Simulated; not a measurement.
# Timings for C10H7O3W: PBE, MP2 and more

C10H7O3W has 21 atoms, and is taken here with a charge of +1 and with spin multiplicity 3, which need not be its ground state. A run at the MP2/def2-SVP level (249 basis functions) took 25 s, on 4 threads of an Arm Neoverse V2, building on an earlier run.

Neighbour distances: W–C 2.01 to 2.77 Å, C–O 1.14 to 1.15 Å, C–C 1.41 to 1.44 Å, C–H 1.09 to 1.10 Å. Single points, computed with an electronic-structure code. Settings: def2-SVP (249 functions); unrestricted; no search from other starts; core potential; started from an earlier run. Each one ran with 4 threads of an Arm Neoverse V2.

| Method | Energy (hartree) | Correlation energy (hartree) | Wall time | Notes |
| --- | --- | --- | --- | --- |
| PBE-D4 | −676.73107 | – | 13 s |  |
| revPBE-D4 | −677.35913 | – | 12 s |  |
| B97M-V | −677.28122 | – | 58 s |  |
| r²SCAN-D4 | −677.07351 | – | 27 s |  |
| PBE0-D4 | −676.67508 | – | 20 s |  |
| MP2 | −675.20020 | −2.17313 | 25 s | 13 frozen orbitals |

No ratio to PBE-D4 is drawn for the higher levels, because of a start from an earlier run. ⟨S²⟩ of the unrestricted determinant reaches 2.36, against 2.00 for a pure spin state.

The MP2 run was launched with `dft run in.yaml --threads 4 --pin off --events-out ev --progress --plain --max-ram 6963MiB`.

Each time is the wall time of a single run on a shared host, where other jobs can slow it. The program was a development build of December 2026, and later builds may differ in speed. Results belong to these settings; their convergence is not shown here.
